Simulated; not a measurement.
# What HF and r²SCAN cost for InSiNH3OF

InSiNH3OF has 8 atoms, and is taken here as neutral and with spin multiplicity 1. A run at the r²SCAN-D4/def2-SVP level (101 basis functions) needed 2.0 s, on 2 threads of an Intel Xeon Platinum 8259CL (Cascade Lake).

Neighbour distances include: In–Si 3.11 Å, In–O 2.54 Å, In–N 2.26 Å, Si–F 1.63 Å. Single points, computed with an electronic-structure code. Hardware for each run: 2 threads of an Intel Xeon Platinum 8259CL (Cascade Lake).

| Method | Basis | Energy (hartree) | HOMO–LUMO gap (eV) | Wall time | Notes |
| --- | --- | --- | --- | --- | --- |
| r²SCAN-D4 | def2-SVP (101 functions) | −711.08257 | 4.24 | 2.0 s | no search from other starts; core potential |
| HF | STO-3G (54 functions) | −6195.89103 | – | 0.79 s |  |

No ratio is drawn from the two times, since the runs differ in settings.

The r²SCAN-D4/def2-SVP run was launched with `dft run input.yaml --threads 2 --pin off --max-ram 4350MiB --events-out events.jsonl --progress --plain --runs-dir runs`.

Each time is the wall time of a single run on a host shared with other jobs, which makes it rough. The program was a development build of December 2026, and later builds may differ in speed. Unless noted, its times include a search for a lower state from other starts. The results hold for the settings shown, and need not be converged.
